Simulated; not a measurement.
# How long does CCSD(T) take for SiNH6OCl?

SiNH6OCl has 10 atoms, and is taken here as neutral and with spin multiplicity 1. A run at the CCSD(T)/def2-TZVPP level (230 basis functions) needed 25 s, on 4 threads of an AMD EPYC 9R45 (Zen 5). Every run below took under a minute.

Neighbour distances include: Si–Cl 2.09 Å, Si–N 1.69 Å, Si–H 1.48 Å, O–H 0.96 Å. No bond of normal length joins SiNH4Cl and H2O, which come within 2.23 Å. The geometry need not be a minimum. Single points, computed with an electronic-structure code. Each run used 4 threads of an AMD EPYC 9R45 (Zen 5).

| Method | Basis | Energy (hartree) | Correlation energy (hartree) | HOMO–LUMO gap (eV) | Wall time | Notes |
| --- | --- | --- | --- | --- | --- | --- |
| BLYP-D4 | def2-TZVPP (230 functions) | −883.42018 | – | – | 0.70 s |  |
| PBE-D4 | def2-TZVPP (230 functions) | −882.96397 | – | – | 0.65 s |  |
| B97M-V | def2-TZVPP (230 functions) | −883.22425 | – | – | 2.1 s |  |
| r²SCAN-D4 | def2-TZVPP (230 functions) | −883.32716 | – | – | 1.1 s |  |
| HF | STO-3G (34 functions) | −871.28940 | – | – | 0.10 s |  |
| B3LYP-D4 | def2-TZVPP (230 functions) | −883.50626 | – | – | 0.85 s |  |
| PBE0-D4 | def2-TZVPP (230 functions) | −883.03617 | – | 8.37 | 0.90 s |  |
| ωB97M-V | def2-TZVPP (230 functions) | −883.35386 | – | – | 2.2 s |  |
| PBE-QIDH | def2-TZVPP (230 functions) | −882.84996 | – | – | 1.6 s | 12 frozen orbitals |
| MP2 | def2-QZVPP (434 functions) | −882.30733 | −0.86396 | – | 5.5 s | 12 frozen orbitals |
| RPA@PBE | def2-TZVPP (230 functions) | −882.67138 | −1.30577 | – | 1.6 s | 12 frozen orbitals |
| CCSD(T) | def2-TZVPP (230 functions) | −882.28512 | −0.87050 | – | 25 s | 12 frozen orbitals |

On like hardware and at like settings, PBE-QIDH/def2-TZVPP took about 0.76 times as long as B97M-V/def2-TZVPP, RPA@PBE/def2-TZVPP about 0.76 times and CCSD(T)/def2-TZVPP about 12 times. A ratio under one can come from fewer iterations or a quieter host. No ratio to B97M-V/def2-TZVPP is drawn for B3LYP-D4/def2-TZVPP, PBE0-D4/def2-TZVPP or MP2/def2-QZVPP, because of different settings or a very short run.

The CCSD(T)/def2-TZVPP run was launched with `dft run in.yaml --threads 4 --pin off --events-out ev --progress --plain --max-ram 9574MiB`.

Times are wall-clock times, each measured once on a shared host, where other jobs can slow it. The program was a development build of December 2026, and later builds may differ in speed. Unless noted, its times include a search for a lower state from other starts. The results hold for the settings shown, and need not be converged.
